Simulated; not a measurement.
# Pt3Au at 6 levels of theory: results, times and hardware

Pt3Au has 4 atoms, and is taken here as neutral and with spin multiplicity 2. A run at the MP2/def2-TZVP level (160 basis functions) took 27 s, on 4 threads of an Arm Neoverse V1, building on an earlier run.

Neighbour distances: Pt–Au 2.51 Å, Pt–Pt 2.49 to 2.51 Å. Single points, computed with an electronic-structure code. Settings: def2-TZVP (160 functions); unrestricted; no search from other starts; core potential; started from an earlier run. Each run used 4 threads of an Arm Neoverse V1.
- PBE-D4 (also forces): 11 s; energy −493.99623 hartree, dipole 1.58 D
- r²SCAN-D4: 31 s; energy −494.01000 hartree
- LC-ωPBE: 25 s; energy −493.76887 hartree
- PBE0-D4: 20 s; energy −493.74557 hartree
- r²SCANh-D4: 41 s; energy −493.89343 hartree
- MP2 (no frozen orbitals): 27 s; energy −491.74078 hartree, correlation energy −1.70755 hartree

No ratio to PBE-D4 is drawn for the higher levels, since the runs differ in settings. ⟨S²⟩ of the unrestricted determinant reaches 1.84, against 0.75 for a pure spin state.

The MP2 run was launched with `dft run in.yaml --threads 4 --pin off --events-out ev --progress --plain --max-ram 3916MiB`.

Each time is the wall time of a single run on a host shared with other jobs, which makes it rough. The program was a development build of December 2026, and later builds may differ in speed. Results belong to these settings; their convergence is not shown here.
